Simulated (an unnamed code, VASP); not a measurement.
# Sn2SeS at 2 levels of theory: results, times and hardware

The system is a crystal of composition Sn2SeS. A relaxation of cell and atoms at the r²SCAN+rVV10 level (8 atoms, 6×6×4 k mesh) took 1.8 min in the unnamed code, on 2 threads of an AMD EPYC 7R13 (Zen 3).

Starting cell: 8 atoms, space group Cmcm, edges of 5.986, 5.986 and 6.383 Å, angles of 90°, 90° and 59.4°, 24.60 Å³ per atom. Relaxation of cell and atoms, computed with the unnamed code. Settings: plane waves to 500 eV with PAW; a 6×6×4 k mesh; no spin polarisation. r²SCAN+rVV10 took 1.8 min on 2 threads of an AMD EPYC 7R13 (Zen 3). Result: relaxed volume 24.99 Å³/atom, no gap.

The cell is the same as at the start above. Single point with forces and stress, run with VASP 6.6.1. Settings: plane waves to 500 eV with PAW (S, Se, Sn_d); a 4×4×4 k mesh; no spin polarisation; PBEsol. Result: no gap, pressure 0.0 GPa, largest force 0.020 eV/Å.

The r²SCAN+rVV10 run was launched with `dft run input.yaml --threads 2 --pin off --max-ram 29491MiB --backend cpu --events-out ev --progress --plain --runs-dir out`.

Each time is the wall time of a single run on a shared host, where other jobs can slow it. The unnamed code was a development build of December 2026, and later builds may differ in speed. Results belong to these settings; their convergence is not shown here.
